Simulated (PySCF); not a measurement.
# C4H9NOSi: results and run times by method

C4H9NOSi (SMILES C#C[Si](C)(O)NC) has 16 atoms, and is taken here as neutral and with spin multiplicity 1. A TDDFT calculation at the PBE0/def2-SVPD level (219 basis functions) finished in 37 s in PySCF, on 1 thread of an Arm Neoverse V2. Every run below took under a minute.

Neighbour distances include: Si–O 1.64 Å, Si–N 1.72 Å, Si–C 1.87 to 1.90 Å, C–N 1.44 Å. TDDFT calculations with polarisability, run with PySCF 2.14.0 (with in-house routines). Settings: def2-SVPD (219 functions); density fitting. Hardware for each run: 1 thread of an Arm Neoverse V2.

| Method | Lowest singlet excitation (eV) | HOMO–LUMO gap (eV) | Wall time | Notes |
| --- | --- | --- | --- | --- |
| BHandHLYP | 6.10 | 8.81 | 41 s | 3 singlets and 5 triplets; Tamm–Dancoff |
| PBE0 | 5.58 | 6.72 | 37 s | 6 singlets and 2 triplets; also fields on a grid |

No cost ratio is given, since the runs differ in settings.

Times are wall-clock times, each measured once on a shared host, where other jobs can slow it. The results hold for the settings shown, and need not be converged.
